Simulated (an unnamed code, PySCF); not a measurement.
What r²SCAN and CCSD(T) cost for C6H5BrO

C6H5BrO (SMILES Oc1ccccc1Br) has 13 atoms, and is taken here as neutral and with spin multiplicity 1. A run at the CCSD(T)/def2-SVP level (155 basis functions) finished in 62 s in the unnamed code, on 4 threads of an Arm Neoverse V1.

Neighbour distances include: C–Br 1.88 Å, C–O 1.34 Å, C–C 1.39 to 1.40 Å, O–H 0.96 Å. Single points, computed with the unnamed code. Each run used 4 threads of an Arm Neoverse V1.

Method   Basis                       Energy (hartree)  Correlation energy (hartree)  Wall time  Notes
MP2      def2-TZVPP (335 functions)  −2878.96159       −1.45617                      14 s       16 frozen orbitals
CCSD(T)  def2-SVP (155 functions)    −2878.11847       −1.27230                      62 s       16 frozen orbitals

No cost ratio is given, since the runs differ in settings.

Another geometry was used too. Neighbour distances include: C–Br 1.92 Å, C–O 1.35 Å, C–C 1.38 to 1.39 Å, O–H 0.97 Å. Single point, computed with PySCF 2.14.0 (with in-house routines). Settings: def2-SVP (155 functions); density fitting; continuum solvent, chloroform. B3LYP result: energy −2880.52299 hartree, HOMO–LUMO gap 5.86 eV, dipole 0.84 D.

Another geometry was used too. Neighbour distances include: C–Br 1.90 Å, C–O 1.35 Å, C–C 1.38 to 1.39 Å, O–H 0.96 Å. Single point, run with the unnamed code. Settings: def2-SVP (155 functions); no search from other starts. r²SCAN-D4 took 8.1 s on 2 threads of an Intel Xeon at 2.5 GHz (Skylake/Cascade Lake). Result: energy −2880.31132 hartree, HOMO–LUMO gap 4.56 eV.

The CCSD(T)/def2-SVP run was launched with:
    dft run input.yaml --threads 4 --pin off --max-ram 7830MiB --events-out events.jsonl --progress --plain --runs-dir runs

Times are wall-clock times, each measured once on a shared host, where other jobs can slow it. The times of the unnamed code are those of a development build of December 2026. Unless noted, its times include a search for a lower state from other starts. The results hold for the settings shown, and need not be converged.
